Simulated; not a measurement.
# The cost of calculations on C3H4OSi

C3H4OSi (SMILES O=C=C=C[SiH3]) has 9 atoms, and is taken here as neutral and with spin multiplicity 1. A run at the CCSD(T)/def2-TZVPP level (222 basis functions) finished in 1.9 min, on 2 threads of an Arm Neoverse V2. Every run below took under five minutes.

Neighbour distances include: Si–C 1.88 Å, C–O 1.16 Å, C–C 1.29 to 1.32 Å, Si–H 1.48 to 1.49 Å. Single points, computed with an electronic-structure code. Each run used 2 threads of an Arm Neoverse V2.

| Method | Basis | Energy (hartree) | Correlation energy (hartree) | HOMO–LUMO gap (eV) | Dipole (D) | Wall time | Notes |
| --- | --- | --- | --- | --- | --- | --- | --- |
| BLYP-D4 | def2-TZVPP (222 functions) | −481.40622 | – | 1.64 | – | 2.7 s |  |
| revPBE-D4 | def2-TZVPP (222 functions) | −481.35074 | – | 1.61 | – | 2.4 s |  |
| B97M-V | def2-TZVPP (222 functions) | −481.34752 | – | 2.07 | – | 11 s |  |
| r²SCAN-D4 | def2-TZVPP (222 functions) | −481.30700 | – | 1.88 | 2.33 | 6.0 s | also forces |
| CAM-B3LYP-D4 | def2-TZVPP (222 functions) | −481.35450 | – | 6.13 | – | 4.0 s |  |
| HSE06-D4 | def2-TZVPP (222 functions) | −481.07643 | – | 2.90 | – | 3.6 s |  |
| PBE0-D4 | def2-TZVPP (222 functions) | −481.09293 | – | 3.67 | – | 3.4 s |  |
| PBE-QIDH | def2-TZVPP (222 functions) | −480.96362 | – | – | – | 8.0 s | 9 frozen orbitals |
| MP2 | def2-QZVPP (418 functions) | −480.60203 | −0.86325 | – | – | 24 s | 9 frozen orbitals |
| RPA@PBE | def2-TZVPP (222 functions) | −480.97642 | −1.31840 | – | – | 6.5 s | 9 frozen orbitals |
| CCSD(T) | def2-TZVPP (222 functions) | −480.59857 | −0.87680 | – | – | 1.9 min | 9 frozen orbitals |

At the same numerical settings on the same kind of machine, PBE-QIDH/def2-TZVPP took about 3.0 times as long as BLYP-D4/def2-TZVPP, RPA@PBE/def2-TZVPP about 2.4 times and CCSD(T)/def2-TZVPP about 42 times. No ratio to BLYP-D4/def2-TZVPP is drawn for r²SCAN-D4/def2-TZVPP or MP2/def2-QZVPP, since the runs differ in settings.

The CCSD(T)/def2-TZVPP run was launched with `dft run in.yaml --threads 2 --pin off --events-out ev --progress --plain --max-ram 4352MiB`.

Each time is the wall time of a single run on a host shared with other jobs, which makes it rough. The program was a development build of December 2026, and later builds may differ in speed. Unless noted, its times include a search for a lower state from other starts. Results belong to these settings; their convergence is not shown here.
